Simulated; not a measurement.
How long does r²SCAN take for CH4CaFN?

CH4CaFN (SMILES [F][Ca-]1[CH2][NH2+]1) has 8 atoms, and is taken here as neutral and with spin multiplicity 1. A run at the r²SCAN-D4/def2-SVP level (86 basis functions) took 1.9 s, on 2 threads of an Arm Neoverse V1. Every run below took under ten seconds.

Neighbour distances include: Ca–F 1.87 Å, Ca–N 2.95 Å, Ca–C 2.34 Å, C–N 1.45 Å. Single points, run with an electronic-structure code. Hardware for each run: 2 threads of an Arm Neoverse V1.

Method     Basis                    Energy (hartree)  Wall time  Notes
r²SCAN-D4  def2-SVP (86 functions)  −872.35654        1.9 s      no search from other starts
HF         STO-3G (32 functions)    −861.29275        0.16 s

No cost ratio is given, since the runs differ in settings.

The r²SCAN-D4/def2-SVP run was launched with:
    dft run input.yaml --threads 2 --pin off --max-ram 4350MiB --events-out events.jsonl --progress --plain --runs-dir runs

Times are wall-clock times, each measured once on a host shared with other jobs, which makes it rough. The program was a development build of December 2026, and later builds may differ in speed. Unless noted, its times include a search for a lower state from other starts. Results belong to these settings; their convergence is not shown here.
